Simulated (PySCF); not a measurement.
# What WP04 and PBE0 cost for C5H4FNO

C5H4FNO (SMILES N#CC(F)OC1C=C1) has 12 atoms, and is taken here as neutral and with spin multiplicity 1. A TDDFT calculation at the PBE0/def2-SVPD level (198 basis functions) needed 32 s in PySCF, on 1 thread of an Arm Neoverse V2.

Neighbour distances include: C–F 1.39 Å, C–O 1.37 to 1.43 Å, C–N 1.14 Å, C–C 1.30 to 1.49 Å. TDDFT calculations with polarisability, computed with PySCF 2.14.0 (with in-house routines). Settings: density fitting. Hardware for each run: 1 thread of an Arm Neoverse V2.

| Method | Basis | Lowest singlet excitation (eV) | HOMO–LUMO gap (eV) | Wall time | Notes |
| --- | --- | --- | --- | --- | --- |
| PBE0 | def2-SVPD (198 functions) | 6.34 | 7.97 | 32 s | 6 singlets and 2 triplets |
| WP04 | 6-31++G** (168 functions) | 6.36 | 6.95 | 22 s | 3 singlets |

No cost ratio is given, since the runs differ in settings.

Each time is the wall time of a single run on a shared host, where other jobs can slow it. The results hold for the settings shown, and need not be converged.
